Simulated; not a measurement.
# The cost of calculations on C5H9ClF2

C5H9ClF2 (SMILES CCC(F)C(C)(F)Cl) has 17 atoms, and is taken here as neutral and with spin multiplicity 1. A run at the r²SCAN-D4/def2-SVP level (161 basis functions) took 2.5 s, on 4 threads of an Arm Neoverse V2. Every run below took under ten seconds.

Neighbour distances: C–Cl 1.79 Å, C–F 1.37 to 1.38 Å, C–C 1.52 to 1.54 Å, C–H 1.09 to 1.10 Å. Single points, run with an electronic-structure code. Hardware for each run: 4 threads of an Arm Neoverse V2.

| Method | Basis | Energy (hartree) | Wall time | Notes |
| --- | --- | --- | --- | --- |
| r²SCAN-D4 | def2-SVP (161 functions) | −855.17048 | 2.5 s | no search from other starts |
| HF | STO-3G (53 functions) | −842.94579 | 0.22 s |  |

No cost ratio is given, since the runs differ in settings.

The r²SCAN-D4/def2-SVP run was launched with `dft run input.yaml --threads 4 --pin off --max-ram 7830MiB --events-out events.jsonl --progress --plain --runs-dir runs`.

Times are wall-clock times, each measured once on a shared host, where other jobs can slow it. The program was a development build of December 2026, and later builds may differ in speed. Unless noted, its times include a search for a lower state from other starts. Results belong to these settings; their convergence is not shown here.
